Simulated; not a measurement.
# What r²SCAN and CCSD(T) cost for C5H9NOSi

C5H9NOSi (SMILES CO[SiH]1C=CC(N)=C1) has 17 atoms, and is taken here as neutral and with spin multiplicity 1. A run at the CCSD(T)/def2-SVP level (161 basis functions) needed 2.2 min, on 2 threads of an Arm Neoverse V1.

Neighbour distances include: Si–O 1.67 Å, Si–C 1.85 to 1.90 Å, C–O 1.41 Å, C–N 1.37 Å. Single points, computed with an electronic-structure code. Each run used 2 threads of an Arm Neoverse V1.
- MP2 (def2-TZVPP, 385 functions; 12 frozen orbitals): 32 s; energy −614.34144 hartree, correlation energy −1.36544 hartree
- CCSD(T) (def2-SVP, 161 functions; 12 frozen orbitals): 2.2 min; energy −613.70894 hartree, correlation energy −1.21206 hartree

No ratio is drawn from the two times, since the runs differ in settings.

Another geometry was used too. Neighbour distances include: Si–O 1.63 Å, Si–C 1.87 to 1.88 Å, C–O 1.39 Å, C–N 1.38 Å. Single point, computed with an electronic-structure code. Settings: def2-SVP (161 functions); no search from other starts. r²SCAN-D4 took 5.4 s on 2 threads of an Arm Neoverse V1. Result: energy −614.87136 hartree, HOMO–LUMO gap 3.00 eV.

The CCSD(T)/def2-SVP run was launched with `dft run input.yaml --threads 2 --pin off --max-ram 5220MiB --events-out events.jsonl --progress --plain --runs-dir runs`.

Each time is the wall time of a single run on a shared host, where other jobs can slow it. The program was a development build of December 2026, and later builds may differ in speed. Unless noted, its times include a search for a lower state from other starts. The results hold for the settings shown, and need not be converged.
